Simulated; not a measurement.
What PBE0 and CCSD(T) cost for CHClSi2

CHClSi2 has 5 atoms, and is taken here as neutral and with spin multiplicity 1. A run at the CCSD(T)/def2-TZVP level (148 basis functions) needed 26 s, on 1 thread of an Arm Neoverse V1. Every run below took under a minute.

Neighbour distances: Si–Cl 2.41 Å, Si–C 1.78 Å, C–H 1.10 Å. Single points, run with an electronic-structure code. Hardware for each run: 1 thread of an Arm Neoverse V1.

Method   Basis                       Energy (hartree)  Correlation energy (hartree)  HOMO–LUMO gap (eV)  Dipole (D)  Wall time  Notes
PBE0     def2-TZVPD (178 functions)  −1077.45826       –                             3.91                1.26        9.9 s      also forces
CCSD(T)  def2-TZVP (148 functions)   −1076.42157       −0.60723                      –                   –           26 s       16 frozen orbitals

No ratio is drawn from the two times, since the runs differ in settings.

The CCSD(T)/def2-TZVP run was launched with:
    dft run input.yaml --threads 1 --pin off --max-ram 2610MiB --events-out events.jsonl --progress --plain --runs-dir runs

Each time is the wall time of a single run on a host shared with other jobs, which makes it rough. The times of the program are those of a development build of December 2026. Unless noted, its times include a search for a lower state from other starts. Results belong to these settings; their convergence is not shown here.
